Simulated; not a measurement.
# SiH2OBr: results and run times by method

SiH2OBr has 5 atoms, and is taken here with a charge of +1 and with spin multiplicity 1. A run at the CCSD(T)/def2-TZVPP level (149 basis functions) took 25 s, on 2 threads of an Arm Neoverse V2. Every run below took under a minute.

Neighbour distances: Si–Br 2.75 Å, Si–O 1.56 Å, Br–H 1.43 Å, O–H 0.96 Å. Single points, computed with an electronic-structure code. Settings: def2-TZVPP (149 functions). Each one ran with 2 threads of an Arm Neoverse V2.

| Method | Energy (hartree) | Correlation energy (hartree) | HOMO–LUMO gap (eV) | Wall time | Notes |
| --- | --- | --- | --- | --- | --- |
| PBE-D4 | −2939.25340 | – | – | 1.2 s |  |
| r²SCAN-D4 | −2939.77924 | – | – | 3.0 s |  |
| B3LYP-D4 | −2939.91894 | – | – | 2.2 s |  |
| PBE0-D4 | −2939.36234 | – | 6.21 | 2.0 s |  |
| ωB97M-V | −2939.68251 | – | – | 7.0 s |  |
| CCSD(T) | −2937.83837 | −0.65096 | – | 25 s | 15 frozen orbitals |

On like hardware and at like settings, r²SCAN-D4 took about 2.4 times as long as PBE-D4, ωB97M-V about 5.6 times and CCSD(T) about 20 times.

The CCSD(T) run was launched with `dft run in.yaml --threads 2 --pin off --events-out ev --progress --plain --max-ram 4352MiB`.

Times are wall-clock times, each measured once on a shared host, where other jobs can slow it. The times of the program are those of a development build of December 2026. Unless noted, its times include a search for a lower state from other starts. The results hold for the settings shown, and need not be converged.
